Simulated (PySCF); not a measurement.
# What LDA and PBE0 cost for C5H5F3

C5H5F3 (SMILES C=C(F)C=C(F)CF) has 13 atoms, and is taken here as neutral and with spin multiplicity 1. A TDDFT calculation at the PBE0/def2-SVPD level (209 basis functions) finished in 34 s in PySCF, on 1 thread of an Arm Neoverse V2. Every run below took under a minute.

Neighbour distances: C–F 1.34 to 1.36 Å, C–C 1.33 to 1.50 Å, C–H 1.07 to 1.10 Å. TDDFT calculations with polarisability, run with PySCF 2.14.0 (with in-house routines). Settings: def2-SVPD (209 functions); density fitting. Each one ran with 1 thread of an Arm Neoverse V2.
- LDA (1 singlet; continuum solvent, water): 9.7 s; lowest singlet excitation 5.22 eV, HOMO–LUMO gap 3.85 eV
- PBE0 (6 singlets and 2 triplets; also fields on a grid): 34 s; lowest singlet excitation 5.71 eV, HOMO–LUMO gap 5.82 eV

No ratio is drawn from the two times, since the runs differ in settings.

Times are wall-clock times, each measured once on a shared host, where other jobs can slow it. The results hold for the settings shown, and need not be converged.
